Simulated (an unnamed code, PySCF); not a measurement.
The cost of calculations on C5H7FSi

C5H7FSi (SMILES FC1=CC([SiH3])C=C1) has 14 atoms, and is taken here as neutral and with spin multiplicity 1. A run at the CCSD(T)/def2-SVP level (137 basis functions) needed 81 s in the unnamed code, on 2 threads of an AMD EPYC (Zen 3).

Neighbour distances include: Si–C 1.92 Å, C–F 1.33 Å, C–C 1.36 to 1.50 Å, Si–H 1.49 Å. Single points, run with the unnamed code. Hardware for each run: 2 threads of an AMD EPYC (Zen 3).

Method   Basis                       Energy (hartree)  Correlation energy (hartree)  HOMO–LUMO gap (eV)  Dipole (D)  Wall time  Notes
PBE0     def2-SVPD (203 functions)   −583.29627        –                             5.81                1.80        20 s       also forces
MP2      def2-TZVPP (326 functions)  −583.03728        −1.17197                      –                   –           40 s       11 frozen orbitals
CCSD(T)  def2-SVP (137 functions)    −582.46157        −1.03512                      –                   –           81 s       11 frozen orbitals

No ratio to PBE0/def2-SVPD is drawn for MP2/def2-TZVPP or CCSD(T)/def2-SVP, since the runs differ in settings.

Another geometry was used too. Neighbour distances include: Si–C 1.91 Å, C–F 1.32 Å, C–C 1.36 to 1.49 Å, Si–H 1.49 to 1.50 Å. NMR calculations, computed with PySCF 2.14.0 (with in-house routines). Settings: pcSseg-1 (161 functions); density fitting. Each run used 1 thread of an Arm Neoverse N1.

Method  Mean C shielding (ppm)  Mean H shielding (ppm)  HOMO–LUMO gap (eV)
BLYP    55.4                    26.60                   3.90
PBE0    64.1                    26.40                   5.87

Another geometry was used too. Neighbour distances include: Si–C 1.93 Å, C–F 1.35 Å, C–C 1.35 to 1.48 Å, Si–H 1.46 Å. Single point, run with the unnamed code. Settings: def2-SVP (137 functions); no search from other starts. r²SCAN-D4 took 6.6 s on 2 threads of an AMD EPYC (Zen 3). Result: energy −583.53978 hartree, HOMO–LUMO gap 4.30 eV.

The CCSD(T)/def2-SVP run was launched with:
    dft run input.yaml --threads 2 --pin off --max-ram 5220MiB --events-out events.jsonl --progress --plain --runs-dir runs

Times are wall-clock times, each measured once on a shared host, where other jobs can slow it. The times of the unnamed code are those of a development build of December 2026. Unless noted, its times include a search for a lower state from other starts. Results belong to these settings; their convergence is not shown here.
